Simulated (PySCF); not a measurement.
CH4F3N at 2 levels of theory: results, times and hardware

CH4F3N (SMILES FC(F)F.N) has 9 atoms, and is taken here as neutral and with spin multiplicity 1. An NMR calculation at the PBE0/pcSseg-2 level (236 basis functions) finished in 34 s in PySCF, on 1 thread of an Arm Neoverse V1.

Neighbour distances: C–F 1.34 Å, N–H 1.02 Å, C–H 1.10 Å. No bond of normal length joins CHF3 and NH3, which come within 2.23 Å. TDDFT calculation with polarisability, computed with PySCF 2.14.0 (with in-house routines). Settings: def2-SVPD (141 functions); density fitting. CAM-B3LYP (6 singlets and 2 triplets) took 19 s on 1 thread of an Arm Neoverse V1. Result: lowest singlet excitation 7.11 eV, HOMO–LUMO gap 10.85 eV.

The geometry is the same as above. NMR calculation with field gradients, run with PySCF 2.14.0 (with in-house routines). Settings: pcSseg-2 (236 functions); density fitting. PBE0 took 34 s on 1 thread of an Arm Neoverse V1. Result: mean C shielding 55.8 ppm, mean H shielding 28.99 ppm, HOMO–LUMO gap 8.48 eV.

Each time is the wall time of a single run on a shared host, where other jobs can slow it. The results hold for the settings shown, and need not be converged.
